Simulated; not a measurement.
# The cost of calculations on C5H2FNS

C5H2FNS (SMILES N#Cc1cc(F)cs1) has 10 atoms, and is taken here as neutral and with spin multiplicity 1. A run at the CCSD(T)/def2-SVP level (126 basis functions) needed 30 s, on 2 threads of an Intel Xeon at 2.7 GHz.

Neighbour distances include: C–S 1.72 to 1.75 Å, C–F 1.33 Å, C–N 1.16 Å, C–C 1.37 to 1.42 Å. Single points, run with an electronic-structure code. Each one ran with 2 threads of an Intel Xeon at 2.7 GHz.

| Method | Basis | Energy (hartree) | Correlation energy (hartree) | Wall time | Notes |
| --- | --- | --- | --- | --- | --- |
| MP2 | def2-TZVPP (287 functions) | −743.40209 | −1.37600 | 15 s | 12 frozen orbitals |
| CCSD(T) | def2-SVP (126 functions) | −742.66249 | −1.18061 | 30 s | 12 frozen orbitals |

No ratio is drawn from the two times, since the runs differ in settings.

Another geometry was used too. Neighbour distances include: C–S 1.71 to 1.74 Å, C–F 1.34 Å, C–N 1.15 Å, C–C 1.36 to 1.41 Å. Single point, computed with an electronic-structure code. Settings: def2-SVP (126 functions); no search from other starts. r²SCAN-D4 took 2.3 s on 2 threads of an Intel Xeon at 2.7 GHz. Result: energy −743.89018 hartree.

The CCSD(T)/def2-SVP run was launched with `dft run input.yaml --threads 2 --pin off --max-ram 4350MiB --events-out events.jsonl --progress --plain --runs-dir runs`.

Each time is the wall time of a single run on a host shared with other jobs, which makes it rough. The program was a development build of December 2026, and later builds may differ in speed. Unless noted, its times include a search for a lower state from other starts. The results hold for the settings shown, and need not be converged.
